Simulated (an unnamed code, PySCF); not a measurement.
# How long does CCSD(T) take for C5H13N?

C5H13N (SMILES CC(C)C(C)N) has 19 atoms, and is taken here as neutral and with spin multiplicity 1. A run at the CCSD(T)/def2-SVP level (149 basis functions) needed 31 s in the unnamed code, on 4 threads of an Arm Neoverse V1.

Neighbour distances: C–N 1.47 Å, C–C 1.53 to 1.55 Å, N–H 1.02 Å, C–H 1.10 to 1.11 Å. Single points, run with the unnamed code. Each run used 4 threads of an Arm Neoverse V1.
- MP2 (def2-TZVPP, 368 functions; 6 frozen orbitals): 9.6 s; energy −252.55743 hartree, correlation energy −1.10734 hartree
- CCSD(T) (def2-SVP, 149 functions; 6 frozen orbitals): 31 s; energy −252.18743 hartree, correlation energy −1.01346 hartree

No cost ratio is given, since the runs differ in settings.

Another geometry was used too. Neighbour distances: C–N 1.46 Å, C–C 1.53 to 1.55 Å, N–H 1.01 Å, C–H 1.09 to 1.10 Å. NMR calculation with field gradients and fields on a grid, computed with PySCF 2.14.0 (with in-house routines). Settings: pcSseg-1 (167 functions); density fitting; PBE0. Result: mean C shielding 156.5 ppm, mean H shielding 30.70 ppm, HOMO–LUMO gap 7.93 eV.

Another geometry was used too. Neighbour distances: C–N 1.46 Å, C–C 1.53 to 1.54 Å, N–H 1.01 Å, C–H 1.09 to 1.10 Å. Single point, computed with the unnamed code. Settings: def2-SVP (149 functions); no search from other starts. r²SCAN-D4 took 1.9 s on 4 threads of an Arm Neoverse V1. Result: energy −252.76602 hartree.

The CCSD(T)/def2-SVP run was launched with `dft run input.yaml --threads 4 --pin off --max-ram 7830MiB --events-out events.jsonl --progress --plain --runs-dir runs`.

Times are wall-clock times, each measured once on a host shared with other jobs, which makes it rough. The times of the unnamed code are those of a development build of December 2026. Unless noted, its times include a search for a lower state from other starts. The results hold for the settings shown, and need not be converged.
